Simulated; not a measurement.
B2NH2 at 3 levels of theory: results, times and hardware

B2NH2 (SMILES B1B[N]1) has 5 atoms, and is taken here as neutral and with spin multiplicity 2. A run at the CCSD(T)/def2-TZVP level (105 basis functions) needed 7.2 s, on 2 threads of an Arm Neoverse N1.

Neighbour distances: B–N 1.36 Å, B–B 1.69 Å, B–H 1.18 Å. Single points, computed with an electronic-structure code. Settings: unrestricted. Each run used 2 threads of an Arm Neoverse N1.

Method   Basis                       Energy (hartree)  Correlation energy (hartree)  Dipole (D)  Wall time  Notes
PBE0     def2-TZVPD (129 functions)  −105.51007        –                             1.37        3.6 s      also forces
CCSD(T)  def2-TZVP (105 functions)   −105.39352        −0.40809                      –           7.2 s      3 frozen orbitals

No cost ratio is given, since the runs differ in settings.

Another geometry was used too. Neighbour distances: B–N 1.37 Å, B–B 1.64 Å, B–H 1.15 Å. Single point, computed with an electronic-structure code. Settings: def2-SVP (52 functions); unrestricted; no search from other starts. r²SCAN-D4 took 1.6 s on 2 threads of an Arm Neoverse N1. Result: energy −105.46064 hartree.

The CCSD(T)/def2-TZVP run was launched with:
    dft run input.yaml --threads 2 --pin off --max-ram 4350MiB --events-out events.jsonl --progress --plain --runs-dir runs

Each time is the wall time of a single run on a shared host, where other jobs can slow it. The program was a development build of December 2026, and later builds may differ in speed. Unless noted, its times include a search for a lower state from other starts. The results hold for the settings shown, and need not be converged.
